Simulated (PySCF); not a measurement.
# What OLYP and PBE0 cost for C2H10AsGaO

C2H10AsGaO (SMILES [H][As+]([H])([H])[GaH2-][O]CC) has 15 atoms, and is taken here as neutral and with spin multiplicity 1. A TDDFT calculation at the PBE0/def2-SVPD level (219 basis functions) finished in 65 s in PySCF, on 1 thread of an Arm Neoverse V1.

Neighbour distances include: Ga–As 2.79 Å, Ga–O 1.72 Å, C–O 1.41 Å, C–C 1.52 Å. TDDFT calculations with polarisability, run with PySCF 2.14.0 (with in-house routines). Settings: density fitting. Each one ran with 1 thread of an Arm Neoverse V1.
- OLYP (aug-cc-pVDZ, 231 functions; 6 singlets and 2 triplets): 64 s; lowest singlet excitation 4.18 eV, HOMO–LUMO gap 4.08 eV
- PBE0 (def2-SVPD, 219 functions; 6 singlets and 2 triplets): 65 s; lowest singlet excitation 5.11 eV, HOMO–LUMO gap 6.33 eV

No cost ratio is given, since the runs differ in settings.

Each time is the wall time of a single run on a shared host, where other jobs can slow it. Results belong to these settings; their convergence is not shown here.
